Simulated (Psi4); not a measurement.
# Timings for Si2H4: revPBE, PBE0 and more

Si2H4 (SMILES [SiH2]=[SiH2]) has 6 atoms, and is taken here as neutral and with spin multiplicity 3, which need not be its ground state. A run at the PBE0/def2-TZVP level (98 basis functions) needed 67 s in Psi4, on 1 thread of an AMD EPYC 7571.

Neighbour distances: Si–Si 2.20 Å, Si–H 1.47 Å. Single points with forces, computed with Psi4 1.11. Settings: def2-TZVP (98 functions); unrestricted. Each one ran with 1 thread of an AMD EPYC 7571.
- revPBE: 62 s; energy −581.16263 hartree
- r²SCAN: 2.4 min; energy −581.22668 hartree
- PBE0: 67 s; energy −581.03278 hartree

No ratio to revPBE is drawn for r²SCAN or PBE0, since the runs differ in settings.

The PBE0 run was launched with `python job.py`.

Times are wall-clock times, each measured once on a shared host, where other jobs can slow it. The results hold for the settings shown, and need not be converged.
